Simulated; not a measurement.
# What r²SCAN and CCSD(T) cost for AlSi3H2

AlSi3H2 (SMILES [Si]1=[Si]2[SiH+][AlH-]12) has 6 atoms, and is taken here as neutral and with spin multiplicity 2. A run at the CCSD(T)/def2-SVP level (82 basis functions) needed 22 s, on 1 thread of an Arm Neoverse N1. Every run below took under five minutes.

Neighbour distances: Si–Si 2.20 to 2.28 Å, Al–Si 2.43 to 2.54 Å, Si–H 1.51 Å, Al–H 1.58 Å. Single points, computed with an electronic-structure code. Settings: unrestricted. Each one ran with 1 thread of an Arm Neoverse N1.

| Method | Basis | Energy (hartree) | Correlation energy (hartree) | Wall time | Notes |
| --- | --- | --- | --- | --- | --- |
| MP2 | def2-TZVPP (196 functions) | −1110.17994 | −0.38580 | 60 s | 20 frozen orbitals |
| CCSD(T) | def2-SVP (82 functions) | −1109.79649 | −0.38842 | 22 s | 20 frozen orbitals |

No cost ratio is given, since the runs differ in settings. ⟨S²⟩ of the unrestricted determinant reaches 1.15, against 0.75 for a pure spin state. The T1 diagnostic reaches 0.048, so coupled cluster is less dependable here than usual.

Another geometry was used too. Neighbour distances: Si–Si 2.29 to 2.30 Å, Al–Si 2.42 to 2.52 Å, Si–H 1.51 Å, Al–H 1.63 Å. Single point, computed with an electronic-structure code. Settings: def2-SVP (82 functions); unrestricted; no search from other starts. r²SCAN-D4 took 13 s on 1 thread of an Arm Neoverse N1. Result: energy −1111.55631 hartree.

The CCSD(T)/def2-SVP run was launched with `dft run input.yaml --threads 1 --pin off --max-ram 2610MiB --events-out events.jsonl --progress --plain --runs-dir runs`.

Each time is the wall time of a single run on a shared host, where other jobs can slow it. The program was a development build of December 2026, and later builds may differ in speed. Unless noted, its times include a search for a lower state from other starts. Results belong to these settings; their convergence is not shown here.
